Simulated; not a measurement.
# PaTe at 2 levels of theory: results, times and hardware

The system is a crystal of composition PaTe. A run at the r²SCAN level (2 atoms, 10×10×10 k mesh) took 71 s, on 2 threads of an AMD EPYC 9R45 (Zen 5). Every run below took under five minutes.

Cell: 2 atoms, space group Pm-3m, edges of 3.736 Å, angles of 90°, 26.08 Å³ per atom. Single points with forces, stress and populations, computed with an electronic-structure code. Settings: a 10×10×10 k mesh; spin-polarised. Each one ran with 2 threads of an AMD EPYC 9R45 (Zen 5).
- PBE (plane waves to 420 eV with PAW): 2.6 s; no gap, pressure 0.0 GPa, net moment 1.04 μB
- r²SCAN (plane waves to 500 eV with PAW; also fields on a grid): 71 s; no gap, pressure 3.3 GPa, net moment 1.48 μB

No cost ratio is given, since the runs differ in settings.

Starting cell: 4 atoms, space group Pm-3m, edges of 3.808, 3.808 and 7.616 Å, angles of 90°, 27.61 Å³ per atom. Relaxation at fixed volume, run with an electronic-structure code. Further output: populations. Settings: plane waves to 500 eV with PAW; a 10×10×5 k mesh; spin-polarised; started from an earlier run. r²SCAN took 2.0 min on 2 threads of an Arm Neoverse V2. Result: no gap.

The r²SCAN (single point) run was launched with `dft run input.yaml --threads 2 --pin off --max-ram 3072MiB --backend cpu --events-out ev --progress --plain --runs-dir out`.

Times are wall-clock times, each measured once on a shared host, where other jobs can slow it. The program was a development build of December 2026, and later builds may differ in speed. With spin, its times can include a search for a lower state. The results hold for the settings shown, and need not be converged.
